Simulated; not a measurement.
# Timings for C2H8Zn: CAM-B3LYP and PBE0

C2H8Zn has 11 atoms, and is taken here as neutral and with spin multiplicity 1. A geometry optimisation at the PBE0-D4/def2-SVP level (99 basis functions) finished in 61 s, on 2 threads of an Arm Neoverse N1. Every run below took under five minutes.

Neighbour distances at the start: Zn–C 1.95 Å, Zn–H 1.56 Å, C–H 1.10 to 1.11 Å. No bond of normal length joins CH4Zn and CH4, which come within 1.87 Å. Geometry optimisation, run with an electronic-structure code. Settings: def2-SVP (99 functions). PBE0-D4 took 61 s on 2 threads of an Arm Neoverse N1. Result: energy −1859.72899 hartree, dipole 0.45 D.

Neighbour distances at the start: Zn–C 1.94 Å, Zn–H 1.56 Å, C–H 1.09 to 1.10 Å. No bond of normal length joins CH4Zn and CH4, which come within 1.88 Å. Geometry optimisation, computed with an electronic-structure code. Settings: def2-mTZVP (95 functions). CAM-B3LYP-D4 took 50 s on 4 threads of an Arm Neoverse V1. Result: energy −1860.47942 hartree, dipole 0.41 D.

The PBE0-D4/def2-SVP run was launched with `dft run input.yaml --threads 2 --pin off --max-ram 3072MiB --backend cpu --events-out ev --progress --plain --runs-dir out`.

Each time is the wall time of a single run on a host shared with other jobs, which makes it rough. The program was a development build of December 2026, and later builds may differ in speed. Unless noted, its times include a search for a lower state from other starts. The results hold for the settings shown, and need not be converged.
